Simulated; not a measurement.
# What PBE and PBE0 cost for C30H12N10S10

C30H12N10S10 has 62 atoms, and is taken here with a charge of −1 and with spin multiplicity 2. A run at the PBE0-D4/def2-SVP level (800 basis functions) needed 19 s, on one NVIDIA H100 GPU and 4 threads of an AMD EPYC 7R13 (Zen 3).

Neighbour distances: C–S 1.73 to 1.77 Å, C–N 1.31 to 1.36 Å, C–C 1.38 to 1.45 Å, C–H 1.10 Å. Single points, computed with an electronic-structure code. Settings: def2-SVP (800 functions); unrestricted; no search from other starts; density fitting. Each one ran with one NVIDIA H100 GPU and 4 threads of an AMD EPYC 7R13 (Zen 3).
- PBE-D4 (started from an earlier run): 10 s; energy −5673.98764 hartree
- PBE0-D4: 19 s; energy −5674.27645 hartree

No cost ratio is given, since the runs differ in settings.

The PBE0-D4 run was launched with `dft run in.yaml --threads 4 --pin off --events-out ev --progress --plain --max-ram 66560MiB --backend cuda --devices 0, --max-vram 37GiB`.

Each time is the wall time of a single run on a shared host, where other jobs can slow it. Other jobs may have used the GPU too. The times of the program are those of a development build of December 2026. Results belong to these settings; their convergence is not shown here.
